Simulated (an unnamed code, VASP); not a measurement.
Timings for Si23NO48: PBE, HSE06 and more

The system is a supercell of composition Si23NO48. A run at the HSE06 level (72 atoms, 1×1×1 k mesh) needed 85 s in the unnamed code, on 8 threads of an Intel Xeon Platinum 8488C (Sapphire Rapids), building on an earlier run.

Cell: 72 atoms, edges of 10.042, 10.042 and 11.019 Å, angles of 90°, 90° and 120°, 13.36 Å³ per atom. Single points with forces, run with the unnamed code. Settings: spin-polarised; total moment held. Each run used 8 threads of an Intel Xeon Platinum 8488C (Sapphire Rapids).

Method  Basis                         k mesh         Gap (eV)  Largest force (eV/Å)  Net moment (μB)  Wall time  Notes
PBE     PAW (an earlier set), 420 eV  2×2×2 shifted  1.09      0.037                 1.00             48 s       started from an earlier run; also populations, field gradients and analysis of states
r²SCAN  PAW (an earlier set), 500 eV  1×1×1          1.72      0.410                 1.00             14 s
HSE06   PAW (an earlier set), 420 eV  1×1×1          2.99      0.752                 1.00             85 s       started from an earlier run; also populations, field gradients and analysis of states

No ratio to PBE is drawn for r²SCAN or HSE06, since the runs differ in settings.

The cell is the same as above. Single points with forces, stress, populations and fields on a grid, computed with VASP 6.6.1. Settings: a 1×1×1 k mesh; spin-polarised; total moment held.

Method  Basis                   Pressure (GPa)  Largest force (eV/Å)  Net moment (μB)  Hardware
PBE     PAW (N, O, Si), 520 eV  −0.7            0.180                 1.00             1 MPI rank, AMD EPYC (Zen 5)
r²SCAN  PAW (N, O, Si), 580 eV  −5.9            0.416                 1.00             1 × NVIDIA H100 + 4 MPI ranks, AMD EPYC 7R13 (Zen 3)

The HSE06 run was launched with:
    dft run input.yaml --threads 8 --pin off --max-ram 19783MiB --backend cpu --events-out ev --progress --plain --runs-dir out

Each time is the wall time of a single run on a shared host, where other jobs can slow it. The times of the unnamed code are those of a development build of December 2026. With spin, its times can include a search for a lower state. Gaps lie between the cell's highest filled and lowest empty level on the k mesh. The 1×1×1 mesh is coarse, and a denser one would cost more. Results belong to these settings; their convergence is not shown here.
